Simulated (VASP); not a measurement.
# ZnSbTe2: results and run times by method

The system is a crystal of composition ZnSbTe2. A run at the HSE06 level (4 atoms, 3×3×3 k mesh) finished in 11 min in VASP, with 1 MPI rank on an AMD EPYC 7R13 (Zen 3).

Starting cell: 4 atoms, space group R-3m, edges of 4.183, 4.183 and 7.245 Å, angles of 73.2°, 106.8° and 120°, 25.87 Å³ per atom. Relaxation of cell and atoms, computed with VASP 6.6.1. Settings: plane waves to 500 eV with PAW (Sb, Te, Zn); a 7×7×7 k mesh; no spin polarisation. PBE took 5.8 min with 1 MPI rank on an AMD EPYC (Zen 5). Result: relaxed volume 28.11 Å³/atom, no gap.

Another cell: 4 atoms, space group R-3m, edges of 4.259, 4.259 and 7.377 Å, angles of 73.2°, 106.8° and 120°, 27.31 Å³ per atom. Single point with forces, stress and fields on a grid, computed with VASP 6.6.1. Settings: plane waves to 400 eV with PAW (Sb, Te, Zn); a 3×3×3 k mesh; no spin polarisation. HSE06 took 11 min with 1 MPI rank on an AMD EPYC 7R13 (Zen 3). Result: no gap, pressure 0.4 GPa, largest force 0.363 eV/Å.

The time of HSE06 includes a first step with PBE, which took 8.9 s.

Each step of the HSE06 run was launched with `mpirun -np 1 vasp_std > vasp.out`.

Each time is the wall time of a single run on a host shared with other jobs, which makes it rough. The 3×3×3 mesh is coarse, and a denser one would cost more. Results belong to these settings; their convergence is not shown here.
